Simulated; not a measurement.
# C2H2OSi: results and run times by method

C2H2OSi (SMILES O=C=C=[SiH2]) has 6 atoms, and is taken here as neutral and with spin multiplicity 1. A run at the CCSD(T)/def2-TZVPP level (163 basis functions) took 30 s, on 2 threads of an Arm Neoverse V1. Every run below took under a minute.

Neighbour distances: Si–C 1.66 Å, C–O 1.16 Å, C–C 1.28 Å, Si–H 1.48 Å. Single points, run with an electronic-structure code. Settings: def2-TZVPP (163 functions). Each one ran with 2 threads of an Arm Neoverse V1.

| Method | Energy (hartree) | Correlation energy (hartree) | HOMO–LUMO gap (eV) | Wall time | Notes |
| --- | --- | --- | --- | --- | --- |
| PBE-D4 | −441.80745 | – | – | 1.6 s |  |
| r²SCAN-D4 | −442.01725 | – | – | 3.6 s |  |
| B3LYP-D4 | −442.15365 | – | – | 2.3 s |  |
| PBE0-D4 | −441.82597 | – | 4.07 | 2.0 s |  |
| ωB97M-V | −442.04953 | – | – | 7.5 s |  |
| CCSD(T) | −441.36948 | −0.68647 | – | 30 s | 8 frozen orbitals |

On like hardware and at like settings, r²SCAN-D4 took about 2.3 times as long as PBE-D4, ωB97M-V about 4.9 times and CCSD(T) about 19 times.

The CCSD(T) run was launched with `dft run in.yaml --threads 2 --pin off --events-out ev --progress --plain --max-ram 4352MiB`.

Each time is the wall time of a single run on a host shared with other jobs, which makes it rough. The times of the program are those of a development build of December 2026. Unless noted, its times include a search for a lower state from other starts. The results hold for the settings shown, and need not be converged.
